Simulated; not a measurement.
What r²SCAN and CCSD(T) cost for GaBNH3

GaBNH3 (SMILES B[NH][Ga]) has 6 atoms, and is taken here as neutral and with spin multiplicity 1. A run at the CCSD(T)/def2-TZVPP level (152 basis functions) took 60 s, on 1 thread of an Intel Xeon at 2.5 GHz (Skylake/Cascade Lake).

Neighbour distances: Ga–N 1.95 Å, B–N 1.40 Å, N–H 1.02 Å, B–H 1.20 to 1.22 Å. Single points, run with an electronic-structure code. Each run used 1 thread of an Intel Xeon at 2.5 GHz (Skylake/Cascade Lake).

Method   Basis                       Energy (hartree)  Correlation energy (hartree)  HOMO–LUMO gap (eV)  Dipole (D)  Wall time  Notes
PBE0     def2-TZVPD (155 functions)  −2005.97570       –                             5.62                1.78        9.9 s      also forces
CCSD(T)  def2-TZVPP (152 functions)  −2004.76635       −0.55807                      –                   –           60 s       11 frozen orbitals

No ratio is drawn from the two times, since the runs differ in settings.

Another geometry was used too. Neighbour distances: Ga–N 1.95 Å, B–N 1.40 Å, N–H 1.02 Å, B–H 1.18 to 1.19 Å. Single point, computed with an electronic-structure code. Settings: def2-SVP (75 functions); no search from other starts. r²SCAN-D4 took 3.3 s on 1 thread of an Intel Xeon at 2.5 GHz (Skylake/Cascade Lake). Result: energy −2005.92867 hartree, HOMO–LUMO gap 4.05 eV.

The CCSD(T)/def2-TZVPP run was launched with:
    dft run input.yaml --threads 1 --pin off --max-ram 2610MiB --events-out events.jsonl --progress --plain --runs-dir runs

Each time is the wall time of a single run on a shared host, where other jobs can slow it. The program was a development build of December 2026, and later builds may differ in speed. Unless noted, its times include a search for a lower state from other starts. Results belong to these settings; their convergence is not shown here.
